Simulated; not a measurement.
# C4H4BF2N: results and run times by method

C4H4BF2N (SMILES FB(F)c1cc[nH]c1) has 12 atoms, and is taken here as neutral and with spin multiplicity 3, which need not be its ground state. A run at the PBE0/def2-SVPD level (198 basis functions) finished in 7.2 s, on 4 threads of an Arm Neoverse V2. Every run below took under ten seconds.

Neighbour distances include: B–F 1.33 Å, C–N 1.35 to 1.37 Å, C–C 1.37 to 1.43 Å, B–C 1.53 Å. Single point, run with an electronic-structure code. Settings: def2-SVPD (198 functions); unrestricted. PBE0 took 7.2 s on 4 threads of an Arm Neoverse V2. Result: energy −433.34229 hartree.

Another geometry was used too. Neighbour distances include: B–F 1.32 to 1.33 Å, C–N 1.35 to 1.36 Å, C–C 1.36 to 1.43 Å, B–C 1.53 Å. Single point, run with an electronic-structure code. Settings: def2-SVP (132 functions); unrestricted; no search from other starts. r²SCAN-D4 took 2.7 s on 4 threads of an Arm Neoverse V2. Result: energy −433.56184 hartree.

The PBE0/def2-SVPD run was launched with `dft run input.yaml --threads 4 --pin off --max-ram 7830MiB --events-out events.jsonl --progress --plain --runs-dir runs`.

Each time is the wall time of a single run on a host shared with other jobs, which makes it rough. The program was a development build of December 2026, and later builds may differ in speed. Unless noted, its times include a search for a lower state from other starts. The results hold for the settings shown, and need not be converged.
